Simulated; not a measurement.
# What PBE and PBE0 cost for C4H10O2Sn

C4H10O2Sn has 17 atoms, and is taken here with a charge of +1 and with spin multiplicity 2. A run at the PBE0-D4/def2-TZVP level (296 basis functions) took 15 s, on one NVIDIA H100 GPU and 2 threads of an AMD EPYC 7R13 (Zen 3).

Neighbour distances include: Sn–O 2.13 Å, Sn–C 2.16 to 2.17 Å, C–O 1.24 to 1.32 Å, C–C 1.51 Å. Single points, computed with an electronic-structure code. Settings: def2-TZVP (296 functions); unrestricted; no search from other starts; core potential. Each one ran with one NVIDIA H100 GPU and 2 threads of an AMD EPYC 7R13 (Zen 3).

| Method | Energy (hartree) | Wall time | Notes |
| --- | --- | --- | --- |
| LDA | −520.11975 | 12 s | started from an earlier run |
| PBE-D4 | −522.66647 | 12 s | started from an earlier run |
| PBE0-D4 | −522.67517 | 15 s |  |

No ratio to PBE-D4 is drawn for PBE0-D4, since the runs differ in settings.

The PBE0-D4 run was launched with `dft run in.yaml --threads 2 --pin off --events-out ev --progress --plain --max-ram 32768MiB --backend cuda --devices 0, --max-vram 18GiB`.

Each time is the wall time of a single run on a host shared with other jobs, which makes it rough. Other jobs may have used the GPU too. The program was a development build of December 2026, and later builds may differ in speed. Results belong to these settings; their convergence is not shown here.
